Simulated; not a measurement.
# What BLYP and CCSD(T) cost for CH8BSbSi

CH8BSbSi has 12 atoms, and is taken here as neutral and with spin multiplicity 1. A run at the CCSD(T)/def2-TZVPP level (266 basis functions) finished in 4.1 min, on 4 threads of an Arm Neoverse V1. Every run below took under five minutes.

Neighbour distances include: Si–Sb 2.54 Å, C–Sb 2.16 Å, B–Sb 2.59 Å, B–Si 1.99 Å. Single points, run with an electronic-structure code. Settings: core potential. Each run used 4 threads of an Arm Neoverse V1.

| Method | Basis | Energy (hartree) | Correlation energy (hartree) | HOMO–LUMO gap (eV) | Dipole (D) | Wall time | Notes |
| --- | --- | --- | --- | --- | --- | --- | --- |
| BLYP-D4 | def2-TZVPP (266 functions) | −597.43537 | – | 3.32 | – | 2.4 s |  |
| revPBE-D4 | def2-TZVPP (266 functions) | −597.51982 | – | 3.41 | – | 2.4 s |  |
| B97M-V | def2-TZVPP (266 functions) | −597.45882 | – | 3.73 | – | 11 s |  |
| r²SCAN-D4 | def2-TZVPP (266 functions) | −597.54640 | – | 3.76 | 2.30 | 6.0 s | also forces |
| HSE06-D4 | def2-TZVPP (266 functions) | −597.31025 | – | 4.30 | – | 4.0 s |  |
| PBE0-D4 | def2-TZVPP (266 functions) | −597.32432 | – | 5.05 | – | 3.6 s |  |
| r²SCANh-D4 | def2-TZVPP (266 functions) | −597.53019 | – | 4.37 | – | 6.0 s |  |
| B2PLYP | def2-TZVPP (266 functions) | −597.11125 | – | – | – | 7.5 s | 11 frozen orbitals |
| MP2 | def2-QZVPP (506 functions) | −596.46022 | −1.06279 | – | – | 28 s | 11 frozen orbitals |
| RPA@PBE | def2-TZVPP (266 functions) | −596.62706 | −1.29763 | – | – | 7.0 s | 11 frozen orbitals |
| CCSD(T) | def2-TZVPP (266 functions) | −596.24913 | −0.86566 | – | – | 4.1 min | 11 frozen orbitals |

At the same numerical settings on the same kind of machine, B2PLYP/def2-TZVPP took about 3.2 times as long as BLYP-D4/def2-TZVPP, RPA@PBE/def2-TZVPP about 3.0 times and CCSD(T)/def2-TZVPP about 100 times. No ratio to BLYP-D4/def2-TZVPP is drawn for r²SCAN-D4/def2-TZVPP or MP2/def2-QZVPP, since the runs differ in settings.

Each time is the wall time of a single run on a shared host, where other jobs can slow it. The times of the program are those of a development build of December 2026. Unless noted, its times include a search for a lower state from other starts. Results belong to these settings; their convergence is not shown here.
